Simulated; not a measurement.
# How long does r²SCAN take for C4H4F?

C4H4F (SMILES F[C-]=C1CC1) has 9 atoms, and is taken here with a charge of −1 and with spin multiplicity 1. A run at the r²SCAN-D4/def2-SVPD level (135 basis functions) took 2.8 s, on 2 threads of an Intel Xeon at 2.5 GHz (Skylake/Cascade Lake). Every run below took under ten seconds.

Neighbour distances: C–F 1.50 Å, C–C 1.32 to 1.52 Å, C–H 1.09 Å. Single points, computed with an electronic-structure code. Hardware for each run: 2 threads of an Intel Xeon at 2.5 GHz (Skylake/Cascade Lake).

| Method | Basis | Energy (hartree) | Wall time | Notes |
| --- | --- | --- | --- | --- |
| r²SCAN-D4 | def2-SVPD (135 functions) | −254.24620 | 2.8 s | no search from other starts |
| HF | STO-3G (29 functions) | −249.67215 | 0.39 s |  |

No cost ratio is given, since the runs differ in settings.

The r²SCAN-D4/def2-SVPD run was launched with `dft run input.yaml --threads 2 --pin off --max-ram 4350MiB --events-out events.jsonl --progress --plain --runs-dir runs`.

Each time is the wall time of a single run on a shared host, where other jobs can slow it. The program was a development build of December 2026, and later builds may differ in speed. Unless noted, its times include a search for a lower state from other starts. The results hold for the settings shown, and need not be converged.
